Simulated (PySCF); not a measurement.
# How long does PBE0 take for C6H13N?

C6H13N (SMILES CC(C)=NC(C)C) has 20 atoms, and is taken here as neutral and with spin multiplicity 1. An NMR calculation at the PBE0/pcSseg-1 level (184 basis functions) took 25 s in PySCF, on 1 thread of an Arm Neoverse V1. Every run below took under a minute.

Neighbour distances: C–N 1.26 to 1.44 Å, C–C 1.50 to 1.53 Å, C–H 1.09 to 1.10 Å. NMR calculations with field gradients, computed with PySCF 2.14.0 (with in-house routines). Settings: pcSseg-1 (184 functions); density fitting. Hardware for each run: 1 thread of an Arm Neoverse V1.

| Method | Mean C shielding (ppm) | Mean H shielding (ppm) | HOMO–LUMO gap (eV) | Wall time | Notes |
| --- | --- | --- | --- | --- | --- |
| BP86 | 128.0 | 29.99 | 4.55 | 43 s | also a triplet excitation |
| PBE0 | 133.0 | 30.03 | 7.07 | 25 s |  |

No cost ratio is given, since the runs differ in settings.

Times are wall-clock times, each measured once on a shared host, where other jobs can slow it. The results hold for the settings shown, and need not be converged.
